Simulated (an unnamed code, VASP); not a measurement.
# Mg63WSi32 at 2 levels of theory: results, times and hardware

The system is a supercell of composition Mg63WSi32 with a charge of +2 per cell. A run at the HSE06 level (96 atoms, 1×1×1 shifted k mesh) finished in 57 s in the unnamed code, on one NVIDIA GB200 GPU and 8 threads of an Arm Neoverse V2.

Cell: 96 atoms, edges of 12.649 Å, angles of 90°, 21.08 Å³ per atom. Single point with forces, populations and analysis of states, run with the unnamed code. Settings: plane waves to 420 eV with PAW; a 1×1×1 shifted k mesh; no spin polarisation; symmetry off. HSE06 took 57 s on one NVIDIA GB200 GPU and 8 threads of an Arm Neoverse V2. Result: gap 0.37 eV, largest force 0.168 eV/Å.

The cell is the same as above. Single point with forces and stress, computed with VASP 6.6.1. Settings: plane waves to 520 eV with PAW (Mg, Si, W_sv); a 1×1×1 shifted k mesh; no spin polarisation; symmetry off; PBEsol. Result: no gap, largest force 0.209 eV/Å.

The HSE06 run was launched with `dft run in.yaml --threads 8 --pin off --max-ram 118750MiB --runs-dir r --events-out ev --progress --plain --backend cuda --devices 0, --max-vram 170GiB`.

Each time is the wall time of a single run on a shared host, where other jobs can slow it. Other jobs may have used the GPU too. The times of the unnamed code are those of a development build of December 2026. Gaps lie between the cell's highest filled and lowest empty level on the k mesh. The 1×1×1 mesh is coarse, and a denser one would cost more. Results belong to these settings; their convergence is not shown here.
